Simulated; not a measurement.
# MnH2O2: results and run times by method

The system is a periodic cell of composition MnH2O2. A run at the r²SCAN level (5 atoms, 8×10×6 k mesh) finished in 3.8 min, on 2 threads of an Arm Neoverse N1.

Cell: 5 atoms, space group P1, edges of 3.370, 3.375 and 5.005 Å, angles of 82.4°, 87.9° and 60.1°, 9.78 Å³ per atom. Single points with forces and stress, computed with an electronic-structure code.

| Method | Basis | k mesh | Gap (eV) | Pressure (GPa) | Largest force (eV/Å) | Net moment (μB) | Wall time | Hardware | Notes |
| --- | --- | --- | --- | --- | --- | --- | --- | --- | --- |
| PBE | PAW, 420 eV | 12×12×8 | none | −17.0 | 1.378 | – | 44 s | 1 thread, AMD EPYC 7B13 (Zen 3) | no spin polarisation |
| r²SCAN | PAW, 500 eV | 8×10×6 | 1.13 | −4.9 | 0.511 | 5.00 | 3.8 min | 2 threads, Arm Neoverse N1 | spin-polarised; also Bader charges, populations and fields on a grid |

No cost ratio is given, since the runs differ in hardware and settings. The forces show that the atoms are well away from equilibrium.

The r²SCAN run was launched with `dft run input.yaml --threads 2 --pin off --max-ram 4096MiB --backend cpu --events-out ev --progress --plain --runs-dir out`.

Times are wall-clock times, each measured once on a host shared with other jobs, which makes it rough. The program was a development build of December 2026, and later builds may differ in speed. With spin, its times can include a search for a lower state. Gaps are read on the k mesh, which can miss the band edges. Results belong to these settings; their convergence is not shown here.
